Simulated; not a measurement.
# C2H4AlN at 11 levels of theory: results, times and hardware

C2H4AlN (SMILES N=[C]1[CH2][AlH]1) has 8 atoms, and is taken here as neutral and with spin multiplicity 1. A run at the CCSD(T)/def2-TZVPP level (191 basis functions) finished in 40 s, on 2 threads of an Arm Neoverse V1. Every run below took under a minute.

Neighbour distances include: Al–C 1.91 to 1.94 Å, C–N 1.26 Å, C–C 1.52 Å, Al–H 1.58 Å. Single points, computed with an electronic-structure code. Hardware for each run: 2 threads of an Arm Neoverse V1.

| Method | Basis | Energy (hartree) | Correlation energy (hartree) | HOMO–LUMO gap (eV) | Dipole (D) | Wall time | Notes |
| --- | --- | --- | --- | --- | --- | --- | --- |
| LDA | def2-TZVPP (191 functions) | −373.53211 | – | 2.16 | – | 1.2 s |  |
| BLYP-D4 | def2-TZVPP (191 functions) | −375.72868 | – | 2.31 | – | 1.9 s |  |
| B97M-V | def2-TZVPP (191 functions) | −375.69790 | – | 2.78 | – | 10 s |  |
| r²SCAN-D4 | def2-TZVPP (191 functions) | −375.65361 | – | 2.73 | 2.77 | 4.9 s | also forces |
| HSE06-D4 | def2-TZVPP (191 functions) | −375.47307 | – | 3.49 | – | 2.9 s |  |
| PBE0-D4 | def2-TZVPP (191 functions) | −375.48651 | – | 4.25 | – | 2.6 s |  |
| ωB97X-V | def2-TZVPP (191 functions) | −375.67208 | – | 8.45 | – | 8.0 s |  |
| B2PLYP | def2-TZVPP (191 functions) | −375.52595 | – | – | – | 5.0 s | 8 frozen orbitals |
| MP2 | def2-QZVPP (361 functions) | −375.03368 | −0.64207 | – | – | 17 s | 8 frozen orbitals |
| RPA@PBE | def2-TZVPP (191 functions) | −375.32741 | −0.99588 | – | – | 5.5 s | 8 frozen orbitals |
| CCSD(T) | def2-TZVPP (191 functions) | −375.03728 | −0.65865 | – | – | 40 s | 8 frozen orbitals |

At the same numerical settings on the same kind of machine, B2PLYP/def2-TZVPP took about 4.1 times as long as LDA/def2-TZVPP, RPA@PBE/def2-TZVPP about 4.6 times and CCSD(T)/def2-TZVPP about 33 times. No ratio to LDA/def2-TZVPP is drawn for r²SCAN-D4/def2-TZVPP or MP2/def2-QZVPP, since the runs differ in settings.

The CCSD(T)/def2-TZVPP run was launched with `dft run in.yaml --threads 2 --pin off --events-out ev --progress --plain --max-ram 4352MiB`.

Each time is the wall time of a single run on a shared host, where other jobs can slow it. The program was a development build of December 2026, and later builds may differ in speed. Unless noted, its times include a search for a lower state from other starts. Results belong to these settings; their convergence is not shown here.
